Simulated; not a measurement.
# AlSiH2O at 6 levels of theory: results, times and hardware

AlSiH2O has 5 atoms, and is taken here with a charge of −1 and with spin multiplicity 1. A run at the CCSD(T)/def2-TZVPPD level (170 basis functions) finished in 26 s, on 2 threads of an Arm Neoverse V2. Every run below took under a minute.

Neighbour distances: Al–Si 2.38 Å, Al–O 1.76 Å, Al–H 1.63 Å, O–H 0.96 Å. Single points, run with an electronic-structure code. Settings: def2-TZVPPD (170 functions). Hardware for each run: 2 threads of an Arm Neoverse V2.
- PBE-D4: 3.2 s; energy −608.04567 hartree
- r²SCAN-D4: 6.0 s; energy −608.31012 hartree
- B3LYP-D4: 4.1 s; energy −608.45826 hartree
- PBE0-D4: 3.2 s; energy −608.08908 hartree, HOMO–LUMO gap 1.43 eV
- ωB97M-V: 22 s; energy −608.34465 hartree
- CCSD(T) (11 frozen orbitals): 26 s; energy −607.39830 hartree, correlation energy −0.48237 hartree

With matching settings and hardware, r²SCAN-D4 took about 1.9 times as long as PBE-D4, ωB97M-V about 6.8 times and CCSD(T) about 8.1 times. The highest filled level lies above zero in at least one run, where the extra charge is then held only by the finite basis.

The CCSD(T) run was launched with `dft run in.yaml --threads 2 --pin off --events-out ev --progress --plain --max-ram 4352MiB`.

Times are wall-clock times, each measured once on a host shared with other jobs, which makes it rough. The times of the program are those of a development build of December 2026. Unless noted, its times include a search for a lower state from other starts. Results belong to these settings; their convergence is not shown here.
